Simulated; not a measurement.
# CH6AlNSi at 2 levels of theory: results, times and hardware

CH6AlNSi (SMILES [CH3][AlH][N]=[SiH2]) has 10 atoms, and is taken here as neutral and with spin multiplicity 1. A run at the r²SCAN-D4/def2-SVP level (94 basis functions) needed 2.7 s, on 2 threads of an Intel Xeon at 2.5 GHz (Skylake/Cascade Lake). Every run below took under ten seconds.

Neighbour distances include: Si–N 1.62 Å, Al–N 1.79 Å, Al–C 2.00 Å, Si–H 1.46 Å. Single points, run with an electronic-structure code. Each run used 2 threads of an Intel Xeon at 2.5 GHz (Skylake/Cascade Lake).
- r²SCAN-D4 (def2-SVP, 94 functions; no search from other starts): 2.7 s; energy −628.02857 hartree, HOMO–LUMO gap 2.84 eV
- HF (STO-3G, 34 functions): 0.43 s; energy −619.19729 hartree

No ratio is drawn from the two times, since the runs differ in settings.

The r²SCAN-D4/def2-SVP run was launched with `dft run input.yaml --threads 2 --pin off --max-ram 4350MiB --events-out events.jsonl --progress --plain --runs-dir runs`.

Times are wall-clock times, each measured once on a host shared with other jobs, which makes it rough. The program was a development build of December 2026, and later builds may differ in speed. Unless noted, its times include a search for a lower state from other starts. Results belong to these settings; their convergence is not shown here.
